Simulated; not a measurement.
# Timings for C2H4Cl: HF and r²SCAN

C2H4Cl (SMILES [CH2][CH2].[Cl]) has 7 atoms, and is taken here as neutral and with spin multiplicity 2. A run at the r²SCAN-D4/def2-SVP level (66 basis functions) took 5.4 s, on 1 thread of an Intel Xeon at 2.5 GHz (Skylake/Cascade Lake).

Neighbour distances: C–C 1.31 Å, C–H 1.08 to 1.12 Å. No bond of normal length joins C2H4 and Cl, which come within 1.87 Å. Single points, run with an electronic-structure code. Settings: unrestricted. Each one ran with 1 thread of an Intel Xeon at 2.5 GHz (Skylake/Cascade Lake).

| Method | Basis | Energy (hartree) | Wall time | Notes |
| --- | --- | --- | --- | --- |
| r²SCAN-D4 | def2-SVP (66 functions) | −538.43455 | 5.4 s | no search from other starts |
| HF | STO-3G (23 functions) | −531.60429 | 3.3 s |  |

No cost ratio is given, since the runs differ in settings. ⟨S²⟩ of the unrestricted determinant reaches 1.00, against 0.75 for a pure spin state. A busy host probably lengthened the run of HF/STO-3G.

The r²SCAN-D4/def2-SVP run was launched with `dft run input.yaml --threads 1 --pin off --max-ram 2610MiB --events-out events.jsonl --progress --plain --runs-dir runs`.

Each time is the wall time of a single run on a shared host, where other jobs can slow it. The times of the program are those of a development build of December 2026. Unless noted, its times include a search for a lower state from other starts. The results hold for the settings shown, and need not be converged.
